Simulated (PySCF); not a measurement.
# Timings for C5H4F4S: LC-ωPBE and PBE0

C5H4F4S (SMILES FCSCC#CC(F)(F)F) has 14 atoms, and is taken here as neutral and with spin multiplicity 1. A TDDFT calculation at the PBE0/def2-SVPD level (251 basis functions) finished in 59 s in PySCF, on 1 thread of an Arm Neoverse V1. Every run below took under five minutes.

Neighbour distances: C–S 1.81 to 1.84 Å, C–F 1.34 to 1.36 Å, C–C 1.20 to 1.45 Å, C–H 1.09 Å. NMR calculation, run with PySCF 2.14.0 (with in-house routines). Settings: 6-311G** (212 functions); density fitting. LC-ωPBE took 46 s on 1 thread of an Arm Neoverse V2. Result: mean C shielding 113.8 ppm, mean H shielding 27.71 ppm, HOMO–LUMO gap 11.74 eV.

Neighbour distances: C–S 1.81 to 1.84 Å, C–F 1.34 to 1.36 Å, C–C 1.20 to 1.45 Å, C–H 1.09 Å. TDDFT calculation with polarisability, computed with PySCF 2.14.0 (with in-house routines). Settings: def2-SVPD (251 functions); density fitting. PBE0 (6 singlets and 2 triplets) took 59 s on 1 thread of an Arm Neoverse V1. Result: lowest singlet excitation 5.18 eV, HOMO–LUMO gap 6.60 eV.

Each time is the wall time of a single run on a host shared with other jobs, which makes it rough. Results belong to these settings; their convergence is not shown here.
